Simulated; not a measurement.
# How long does r²SCAN take for CHCl2Si2?

CHCl2Si2 (SMILES [Si]=[Si](Cl)[CH]Cl) has 6 atoms, and is taken here as neutral and with spin multiplicity 2. A run at the r²SCAN-D4/def2-SVP level (91 basis functions) took 5.1 s, on 2 threads of an Arm Neoverse V2.

Neighbour distances include: Si–Cl 2.18 Å, Si–Si 2.23 Å, C–Cl 1.75 Å, Si–C 1.79 Å. Single points, computed with an electronic-structure code. Settings: unrestricted. Each run used 2 threads of an Arm Neoverse V2.

| Method | Basis | Energy (hartree) | Wall time | Notes |
| --- | --- | --- | --- | --- |
| r²SCAN-D4 | def2-SVP (91 functions) | −1537.37454 | 5.1 s | no search from other starts |
| HF | STO-3G (42 functions) | −1518.27027 | 2.1 s |  |

No cost ratio is given, since the runs differ in settings. ⟨S²⟩ of the unrestricted determinant reaches 1.33, against 0.75 for a pure spin state.

The r²SCAN-D4/def2-SVP run was launched with `dft run input.yaml --threads 2 --pin off --max-ram 4350MiB --events-out events.jsonl --progress --plain --runs-dir runs`.

Times are wall-clock times, each measured once on a shared host, where other jobs can slow it. The times of the program are those of a development build of December 2026. Unless noted, its times include a search for a lower state from other starts. The results hold for the settings shown, and need not be converged.
